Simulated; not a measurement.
# CH3F3GeSe: results and run times by method

CH3F3GeSe (SMILES C[Se][Ge]([F])([F])[F]) has 9 atoms, and is taken here as neutral and with spin multiplicity 3, which need not be its ground state. A run at the LC-ωPBE/x2c-TZVPPall level (262 basis functions) finished in 33 s, on 4 threads of an Arm Neoverse V1. Every run below took under a minute.

Neighbour distances: Ge–Se 2.29 Å, Ge–F 1.71 Å, C–Se 1.96 Å, C–H 1.09 Å. Single point with forces, run with an electronic-structure code. Settings: x2c-TZVPPall (262 functions); unrestricted; no search from other starts. LC-ωPBE took 33 s on 4 threads of an Arm Neoverse V1. Result: energy −4867.83861 hartree, dipole 6.07 D.

Another geometry was used too. Neighbour distances: Ge–Se 2.22 Å, Ge–F 1.69 to 1.75 Å, C–Se 1.93 Å, C–H 1.07 to 1.20 Å. The geometry need not be a minimum. Single point, computed with an electronic-structure code. Settings: 6-31G* (126 functions); unrestricted. SVWN5 took 4.0 s on 4 threads of an Arm Neoverse V1. Result: energy −4808.57634 hartree.

The LC-ωPBE/x2c-TZVPPall run was launched with `dft run in.yaml --threads 4 --pin off --events-out ev --progress --plain --max-ram 11315MiB`.

Times are wall-clock times, each measured once on a host shared with other jobs, which makes it rough. The program was a development build of December 2026, and later builds may differ in speed. Unless noted, its times include a search for a lower state from other starts. Results belong to these settings; their convergence is not shown here.
